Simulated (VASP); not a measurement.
# Cs: results and run times by method

The system is a crystal of composition Cs. A relaxation of cell and atoms at the r²SCAN level (1 atom, 10×10×10 k mesh) finished in 8.7 min in VASP, with 1 MPI rank on an Intel Xeon. Every run below took under ten minutes.

Starting cell: 1 atom, space group Pm-3m, edges of 4.970 Å, angles of 90°, 122.76 Å³ per atom. Relaxations of cell and atoms, run with VASP 6.6.1. Settings: no spin polarisation.

| Method | Basis | k mesh | Relaxed volume (Å³/atom) | Gap (eV) | Wall time | Hardware |
| --- | --- | --- | --- | --- | --- | --- |
| PBE | PAW (Cs_sv), 600 eV | 8×8×8 | 127.86 | none | 73 s | 1 MPI rank, Intel Xeon 6975P-C (Granite Rapids) |
| PBEsol | PAW (Cs_sv), 500 eV | 10×10×10 | 117.96 | none | 67 s | 1 MPI rank, Intel Xeon |
| r²SCAN | PAW (Cs_sv), 550 eV | 10×10×10 | 126.16 | none | 8.7 min | 1 MPI rank, Intel Xeon |

No ratio to PBE is drawn for r²SCAN, since the runs differ in hardware and settings. The time of r²SCAN includes a first relaxation with PBE, which took 74 s.

Each step of the r²SCAN run was launched with `mpirun -np 1 vasp_std > vasp.out`.

Each time is the wall time of a single run on a shared host, where other jobs can slow it. The results hold for the settings shown, and need not be converged.
